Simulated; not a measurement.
# Timings for CH2FGeSi: HF and r²SCAN

CH2FGeSi has 6 atoms, and is taken here with a charge of +1 and with spin multiplicity 1. A run at the r²SCAN-D4/def2-SVP level (88 basis functions) needed 3.3 s, on 2 threads of an Intel Xeon at 2.5 GHz (Skylake/Cascade Lake). Every run below took under ten seconds.

Neighbour distances: Ge–F 1.79 Å, Ge–C 2.21 Å, Si–C 1.83 Å, C–H 1.09 to 1.10 Å. Single points, computed with an electronic-structure code. Each run used 2 threads of an Intel Xeon at 2.5 GHz (Skylake/Cascade Lake).

| Method | Basis | Energy (hartree) | Wall time | Notes |
| --- | --- | --- | --- | --- |
| r²SCAN-D4 | def2-SVP (88 functions) | −2504.77641 | 3.3 s | no search from other starts |
| HF | STO-3G (39 functions) | −2473.72853 | 0.99 s |  |

No ratio is drawn from the two times, since the runs differ in settings.

The r²SCAN-D4/def2-SVP run was launched with `dft run input.yaml --threads 2 --pin off --max-ram 4350MiB --events-out events.jsonl --progress --plain --runs-dir runs`.

Each time is the wall time of a single run on a host shared with other jobs, which makes it rough. The times of the program are those of a development build of December 2026. Unless noted, its times include a search for a lower state from other starts. The results hold for the settings shown, and need not be converged.
